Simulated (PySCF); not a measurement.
# The cost of calculations on C5H13GeN

C5H13GeN (SMILES CC1CC[N]([GeH3])C1) has 20 atoms, and is taken here as neutral and with spin multiplicity 1. An NMR calculation at the PBE0/pcSseg-1 level (208 basis functions) finished in 63 s in PySCF, on 1 thread of an Arm Neoverse N1.

Neighbour distances include: Ge–N 1.84 Å, C–N 1.45 Å, C–C 1.52 to 1.55 Å, Ge–H 1.54 to 1.55 Å. NMR calculations, computed with PySCF 2.14.0 (with in-house routines). Settings: pcSseg-1 (208 functions); density fitting. Each one ran with 1 thread of an Arm Neoverse N1.

| Method | Mean C shielding (ppm) | Mean H shielding (ppm) | HOMO–LUMO gap (eV) | Wall time | Notes |
| --- | --- | --- | --- | --- | --- |
| CAM-B3LYP | 141.0 | 28.86 | 9.18 | 84 s |  |
| PBE0 | 143.1 | 28.76 | 6.89 | 63 s | also field gradients |

No ratio is drawn from the two times, since the runs differ in settings.

Times are wall-clock times, each measured once on a host shared with other jobs, which makes it rough. The results hold for the settings shown, and need not be converged.
